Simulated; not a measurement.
# Ba2GeO4 at 2 levels of theory: results, times and hardware

The system is a crystal of composition Ba2GeO4. A run at the r²SCAN level (7 atoms, 10×10×10 k mesh) took 27 s, on 1 thread of an Intel Xeon 6975P-C (Granite Rapids). Every run below took under a minute.

Cell: 7 atoms, space group I4/mmm, edges of 7.144 Å, angles of 147.1°, 147.1° and 47.2°, 15.30 Å³ per atom. Single points, run with an electronic-structure code. Settings: a 10×10×10 k mesh; no spin polarisation. Each one ran with 1 thread of an Intel Xeon 6975P-C (Granite Rapids).
- PBE (plane waves to 420 eV with PAW; started from an earlier run; also analysis of states): 15 s; gap 2.27 eV
- r²SCAN (plane waves to 500 eV with PAW; also forces and stress): 27 s; gap 2.80 eV, pressure −3.6 GPa, largest force 0.458 eV/Å

No cost ratio is given, since the runs differ in settings.

The r²SCAN run was launched with `dft run input.yaml --threads 1 --pin off --max-ram 2560MiB --backend cpu --events-out ev --progress --plain --runs-dir out`.

Times are wall-clock times, each measured once on a shared host, where other jobs can slow it. The times of the program are those of a development build of December 2026. Gaps are read on the k mesh, which can miss the band edges. The results hold for the settings shown, and need not be converged.
